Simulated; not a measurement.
# The cost of calculations on COP

COP (SMILES [C]1=PO1) has 3 atoms, and is taken here as neutral and with spin multiplicity 2. A run at the CCSD(T)/def2-TZVPP level (104 basis functions) took 6.3 s, on 2 threads of an Arm Neoverse V1. Every run below took under ten seconds.

Neighbour distances: P–O 1.82 Å, C–P 1.89 Å, C–O 1.26 Å. Single points, run with an electronic-structure code. Settings: unrestricted. Each one ran with 2 threads of an Arm Neoverse V1.

| Method | Basis | Energy (hartree) | Correlation energy (hartree) | Dipole (D) | Wall time | Notes |
| --- | --- | --- | --- | --- | --- | --- |
| PBE0 | def2-TZVPD (120 functions) | −454.34416 | – | 1.32 | 2.5 s | also forces |
| CCSD(T) | def2-TZVPP (104 functions) | −453.93178 | −0.53211 | – | 6.3 s | 7 frozen orbitals |

No ratio is drawn from the two times, since the runs differ in settings. ⟨S²⟩ of the unrestricted determinant reaches 0.97, against 0.75 for a pure spin state.

Another geometry was used too. Neighbour distances: P–O 1.73 Å, C–P 1.75 Å, C–O 1.30 Å. Single point, run with an electronic-structure code. Settings: def2-SVP (46 functions); unrestricted; no search from other starts. r²SCAN-D4 took 1.1 s on 2 threads of an Arm Neoverse V1. Result: energy −454.25255 hartree.

The CCSD(T)/def2-TZVPP run was launched with `dft run input.yaml --threads 2 --pin off --max-ram 4350MiB --events-out events.jsonl --progress --plain --runs-dir runs`.

Times are wall-clock times, each measured once on a host shared with other jobs, which makes it rough. The times of the program are those of a development build of December 2026. Unless noted, its times include a search for a lower state from other starts. The results hold for the settings shown, and need not be converged.
